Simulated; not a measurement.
# NiZn16Si15P32: results and run times by method

The system is a supercell of composition NiZn16Si15P32 with a charge of −2 per cell. A run at the HSE06 level (64 atoms, 1×1×1 shifted k mesh) needed 22 s, on one NVIDIA GB200 GPU and 8 threads of an Arm Neoverse V2. Every run below took under a minute.

Cell: 64 atoms, edges of 10.705, 10.705 and 10.445 Å, angles of 90°, 18.70 Å³ per atom. Single point with forces, populations and analysis of states, run with an electronic-structure code. Settings: plane waves to 420 eV with PAW; a 1×1×1 shifted k mesh; no spin polarisation; symmetry off. HSE06 took 22 s on one NVIDIA GB200 GPU and 8 threads of an Arm Neoverse V2. Result: gap 1.04 eV, largest force 0.690 eV/Å.

The forces show that the atoms are well away from equilibrium.

Starting cell: 64 atoms, edges of 10.705, 10.705 and 10.445 Å, angles of 90°, 18.70 Å³ per atom. Its atoms' positions may differ from those above. Relaxation of the atoms, run with an electronic-structure code. Further output: populations. Settings: plane waves to 420 eV with PAW; a 1×1×1 shifted k mesh; spin-polarised; symmetry off. PBEsol took 18 s on one NVIDIA GB300 GPU and 8 threads of an Arm Neoverse V2. Result: gap 0.42 eV, net moment 2.00 μB.

The HSE06 run was launched with `dft run in.yaml --threads 8 --pin off --max-ram 118750MiB --runs-dir r --events-out ev --progress --plain --backend cuda --devices 0, --max-vram 170GiB`.

Each time is the wall time of a single run on a shared host, where other jobs can slow it. Other jobs may have used the GPU too. The times of the program are those of a development build of December 2026. With spin, its times can include a search for a lower state. Gaps lie between the cell's highest filled and lowest empty level on the k mesh. Results belong to these settings; their convergence is not shown here.
